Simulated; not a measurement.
# How long does r²SCAN take for Cu5I5?

The system is an interface cell of composition Cu5I5. A relaxation of the atoms and part of the cell at the r²SCAN level (10 atoms, 9×9×2 k mesh) needed 5.7 min, on 4 threads of an Intel Xeon Platinum 8259CL (Cascade Lake). Every run below took under ten minutes.

Starting cell: 10 atoms, edges of 4.257, 4.257 and 17.380 Å, angles of 90°, 90° and 120°. Relaxation of the atoms and part of the cell, computed with an electronic-structure code. Further output: fields on a grid. Settings: plane waves to 500 eV with PAW (an earlier set); a 9×9×2 k mesh; no spin polarisation. r²SCAN took 5.7 min on 4 threads of an Intel Xeon Platinum 8259CL (Cascade Lake). Result: gap 1.68 eV.

Another structure of this composition, at the start: 10 atoms, edges of 4.297, 4.297 and 17.544 Å, angles of 90°, 90° and 120°. Relaxation of the atoms and part of the cell, computed with an electronic-structure code. Further output: fields on a grid. Settings: plane waves to 600 eV with PAW (an earlier set); a 9×9×2 k mesh; no spin polarisation. PBE took 2.1 min on 4 threads of an Intel Xeon Platinum 8488C (Sapphire Rapids). Result: gap 1.12 eV.

The r²SCAN run was launched with `dft run input.yaml --threads 4 --pin off --max-ram 10240MiB --backend cpu --events-out ev --progress --plain --runs-dir out`.

Times are wall-clock times, each measured once on a shared host, where other jobs can slow it. The times of the program are those of a development build of December 2026. Gaps lie between the cell's highest filled and lowest empty level on the k mesh. The results hold for the settings shown, and need not be converged.
